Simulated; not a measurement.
Ga4Sb3As at 3 levels of theory: results, times and hardware

The system is a crystal of composition Ga4Sb3As. A run at the HSE06 level (8 atoms, 4×2×2 k mesh) needed 6.5 min, on 4 threads of an Intel Xeon at 2.5 GHz (Skylake/Cascade Lake). Every run below took under ten minutes.

Cell: 8 atoms, space group Amm2, edges of 4.263, 7.372 and 7.372 Å, angles of 70.6°, 90° and 90°, 27.31 Å³ per atom. Single points with forces, stress and bands on a path, computed with an electronic-structure code. Settings: no spin polarisation. Each run used 4 threads of an Intel Xeon at 2.5 GHz (Skylake/Cascade Lake).

Method  Basis        k mesh  Gap (eV)  Pressure (GPa)  Largest force (eV/Å)  Wall time  Notes
PBE     PAW, 420 eV  6×4×4   none      2.1             0.035                 49 s
r²SCAN  PAW, 500 eV  6×4×4   0.02      0.0             0.000                 59 s       also fields on a grid
HSE06   PAW, 420 eV  4×2×2   0.17      0.1             0.107                 6.5 min    also fields on a grid

No ratio to PBE is drawn for r²SCAN or HSE06, since the runs differ in settings.

Starting cell: 8 atoms, space group Amm2, edges of 4.320, 7.468 and 7.468 Å, angles of 70.6°, 90° and 90°, 28.41 Å³ per atom. Relaxation of cell and atoms, computed with an electronic-structure code. Further output: fields on a grid. Settings: plane waves to 500 eV with PAW; a 6×4×4 k mesh; no spin polarisation. r²SCAN took 4.3 min on 4 threads of an Intel Xeon at 2.5 GHz (Skylake/Cascade Lake). Result: relaxed volume 27.31 Å³/atom, gap 0.02 eV.

The HSE06 run was launched with:
    dft run input.yaml --threads 4 --pin off --max-ram 6451MiB --backend cpu --events-out ev --progress --plain --runs-dir out

Times are wall-clock times, each measured once on a shared host, where other jobs can slow it. The program was a development build of December 2026, and later builds may differ in speed. Gaps are read on the k mesh, which can miss the band edges. Results belong to these settings; their convergence is not shown here.
